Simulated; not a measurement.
# How long does r²SCAN take for C6H4O2?

C6H4O2 (SMILES C#CC1=COC=CO1) has 12 atoms, and is taken here as neutral and with spin multiplicity 1. A run at the r²SCAN-D4/def2-SVP level (132 basis functions) took 1.8 s, on 4 threads of an Arm Neoverse V1. Every run below took under ten seconds.

Neighbour distances: C–O 1.38 to 1.40 Å, C–C 1.20 to 1.41 Å, C–H 1.05 to 1.08 Å. Single points, computed with an electronic-structure code. Each one ran with 4 threads of an Arm Neoverse V1.

| Method | Basis | Energy (hartree) | Wall time | Notes |
| --- | --- | --- | --- | --- |
| r²SCAN-D4 | def2-SVP (132 functions) | −380.84862 | 1.8 s | no search from other starts |
| HF | STO-3G (44 functions) | −374.28619 | 0.18 s |  |

No cost ratio is given, since the runs differ in settings.

The r²SCAN-D4/def2-SVP run was launched with `dft run input.yaml --threads 4 --pin off --max-ram 7830MiB --events-out events.jsonl --progress --plain --runs-dir runs`.

Times are wall-clock times, each measured once on a shared host, where other jobs can slow it. The times of the program are those of a development build of December 2026. Unless noted, its times include a search for a lower state from other starts. Results belong to these settings; their convergence is not shown here.
